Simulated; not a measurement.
# How long does PBE0 take for C2H5OS?

C2H5OS (SMILES OC=C[SH2+]) has 9 atoms, and is taken here with a charge of +1 and with spin multiplicity 1. A geometry optimisation at the PBE0-D4/def2-mTZVP level (99 basis functions) needed 12 s, on 2 threads of an Arm Neoverse V1. Every run below took under a minute.

Neighbour distances at the start include: C–S 1.77 Å, C–O 1.31 Å, C–C 1.34 Å, S–H 1.36 Å. Geometry optimisations, run with an electronic-structure code.
- PBE (def2-SVP, 85 functions): 8.8 s on 2 threads of an Arm Neoverse V1; energy −551.72402 hartree
- B3LYP (def2-SVP, 85 functions): 23 s on 1 thread of an Arm Neoverse V1; energy −552.09312 hartree
- PBE0-D4 (def2-mTZVP, 99 functions): 12 s on 2 threads of an Arm Neoverse V1; energy −552.05328 hartree

No ratio to PBE/def2-SVP is drawn for B3LYP/def2-SVP or PBE0-D4/def2-mTZVP, since the runs differ in hardware or settings.

The PBE0-D4/def2-mTZVP run was launched with `dft run input.yaml --threads 2 --pin off --max-ram 3072MiB --backend cpu --events-out ev --progress --plain --runs-dir out`.

Times are wall-clock times, each measured once on a shared host, where other jobs can slow it. The program was a development build of December 2026, and later builds may differ in speed. Unless noted, its times include a search for a lower state from other starts. Results belong to these settings; their convergence is not shown here.
